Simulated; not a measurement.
# Timings for Y31CrN32: PBEsol and HSE06

The system is a supercell of composition Y31CrN32 with a charge of +1 per cell. A run at the HSE06 level (64 atoms, 1×1×1 shifted k mesh) took 46 s, on one NVIDIA GB200 GPU and 8 threads of an Arm Neoverse V2. Every run below took under a minute.

Cell: 64 atoms, edges of 9.713 Å, angles of 90°, 14.32 Å³ per atom. Single point with forces, populations and analysis of states, run with an electronic-structure code. Settings: plane waves to 420 eV with PAW; a 1×1×1 shifted k mesh; no spin polarisation; symmetry off. HSE06 took 46 s on one NVIDIA GB200 GPU and 8 threads of an Arm Neoverse V2. Result: gap 1.67 eV, largest force 0.338 eV/Å.

Starting cell: 64 atoms, edges of 9.713 Å, angles of 90°, 14.32 Å³ per atom. Its atoms' positions may differ from those above. Relaxation of the atoms, run with an electronic-structure code. Further output: populations. Settings: plane waves to 420 eV with PAW; a 1×1×1 shifted k mesh; spin-polarised; symmetry off. PBEsol took 40 s on one NVIDIA GB300 GPU and 8 threads of an Arm Neoverse V2. Result: gap 0.07 eV, net moment 2.00 μB.

The HSE06 run was launched with `dft run in.yaml --threads 8 --pin off --max-ram 118750MiB --runs-dir r --events-out ev --progress --plain --backend cuda --devices 0, --max-vram 170GiB`.

Times are wall-clock times, each measured once on a host shared with other jobs, which makes it rough. Other jobs may have used the GPU too. The times of the program are those of a development build of December 2026. With spin, its times can include a search for a lower state. Gaps lie between the cell's highest filled and lowest empty level on the k mesh. The results hold for the settings shown, and need not be converged.
